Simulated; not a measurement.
# C2H10GeOSi: results and run times by method

C2H10GeOSi (SMILES C[Si](C)(O)[GeH3]) has 15 atoms, and is taken here as neutral and with spin multiplicity 1. A run at the CCSD(T)/def2-SVP level (142 basis functions) took 14 s, on 2 threads of an Intel Xeon 6975P-C (Granite Rapids).

Neighbour distances include: Ge–Si 2.41 Å, Si–O 1.68 Å, Si–C 1.88 to 1.89 Å, Ge–H 1.55 Å. Single points, run with an electronic-structure code. Each run used 2 threads of an Intel Xeon 6975P-C (Granite Rapids).
- PBE0 (def2-SVPD, 205 functions; also forces): 6.3 s; energy −2522.99573 hartree, HOMO–LUMO gap 7.42 eV, dipole 1.17 D
- MP2 (def2-TZVPP, 323 functions; 17 frozen orbitals): 8.1 s; energy −2521.85772 hartree, correlation energy −0.98958 hartree
- CCSD(T) (def2-SVP, 142 functions; 17 frozen orbitals): 14 s; energy −2521.20675 hartree, correlation energy −0.89576 hartree

No ratio to PBE0/def2-SVPD is drawn for MP2/def2-TZVPP or CCSD(T)/def2-SVP, since the runs differ in settings.

Another geometry was used too. Neighbour distances include: Ge–Si 2.36 Å, Si–O 1.63 Å, Si–C 1.90 to 1.91 Å, Ge–H 1.50 to 1.51 Å. Single point, run with an electronic-structure code. Settings: def2-SVP (142 functions); no search from other starts. r²SCAN-D4 took 1.7 s on 2 threads of an Intel Xeon 6975P-C (Granite Rapids). Result: energy −2523.41869 hartree, HOMO–LUMO gap 6.58 eV.

The CCSD(T)/def2-SVP run was launched with `dft run input.yaml --threads 2 --pin off --max-ram 5220MiB --events-out events.jsonl --progress --plain --runs-dir runs`.

Each time is the wall time of a single run on a host shared with other jobs, which makes it rough. The program was a development build of December 2026, and later builds may differ in speed. Unless noted, its times include a search for a lower state from other starts. The results hold for the settings shown, and need not be converged.
